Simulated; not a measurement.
# Timings for CH5FOSi: revPBE and B3LYP5

CH5FOSi (SMILES OC[SiH2]F) has 9 atoms, and is taken here as neutral and with spin multiplicity 3, which need not be its ground state. A run at the B3LYP5/def2-mTZVPP level (119 basis functions) needed 4.8 s, on 2 threads of an Arm Neoverse V1. Every run below took under ten seconds.

Neighbour distances include: Si–F 1.61 Å, Si–C 1.88 Å, C–O 1.42 Å, Si–H 1.48 to 1.49 Å. Single points with forces, computed with an electronic-structure code. Settings: unrestricted. Hardware for each run: 2 threads of an Arm Neoverse V1.

| Method | Basis | Energy (hartree) | Dipole (D) | Wall time | Notes |
| --- | --- | --- | --- | --- | --- |
| revPBE-D3(BJ)-ATM | 6-31G (50 functions) | −505.24740 | 2.91 | 1.1 s | no search from other starts |
| B3LYP5 | def2-mTZVPP (119 functions) | −505.45593 | 2.67 | 4.8 s |  |

No cost ratio is given, since the runs differ in settings.

The B3LYP5/def2-mTZVPP run was launched with `dft run in.yaml --threads 2 --pin off --events-out ev --progress --plain --max-ram 4352MiB`.

Each time is the wall time of a single run on a shared host, where other jobs can slow it. The program was a development build of December 2026, and later builds may differ in speed. Unless noted, its times include a search for a lower state from other starts. Results belong to these settings; their convergence is not shown here.
